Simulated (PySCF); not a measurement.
# What PBE and B3LYP cost for C3H5N3S

C3H5N3S (SMILES CSc1cn[nH]n1) has 12 atoms, and is taken here as neutral and with spin multiplicity 1. An NMR calculation at the B3LYP/6-311+G(2d,p) level (227 basis functions) finished in 78 s in PySCF, on 1 thread of an Arm Neoverse N1. Every run below took under five minutes.

Neighbour distances include: C–S 1.74 to 1.81 Å, N–N 1.31 to 1.32 Å, C–N 1.32 to 1.33 Å, C–C 1.41 Å. NMR calculations, run with PySCF 2.14.0 (with in-house routines). Settings: density fitting. Hardware for each run: 1 thread of an Arm Neoverse N1.
- PBE (aug-pcSseg-1, 234 functions): 68 s; mean C shielding 80.9 ppm, mean H shielding 26.39 ppm, HOMO–LUMO gap 4.09 eV
- B3LYP (6-311+G(2d,p), 227 functions; continuum solvent, benzene; also field gradients): 78 s; mean C shielding 81.4 ppm, mean H shielding 26.74 ppm, HOMO–LUMO gap 5.67 eV
- PBE0 (pcSseg-1, 151 functions; also field gradients): 24 s; mean C shielding 84.8 ppm, mean H shielding 26.51 ppm, HOMO–LUMO gap 6.24 eV

No ratio to PBE/aug-pcSseg-1 is drawn for B3LYP/6-311+G(2d,p) or PBE0/pcSseg-1, since the runs differ in settings.

Each time is the wall time of a single run on a host shared with other jobs, which makes it rough. The results hold for the settings shown, and need not be converged.
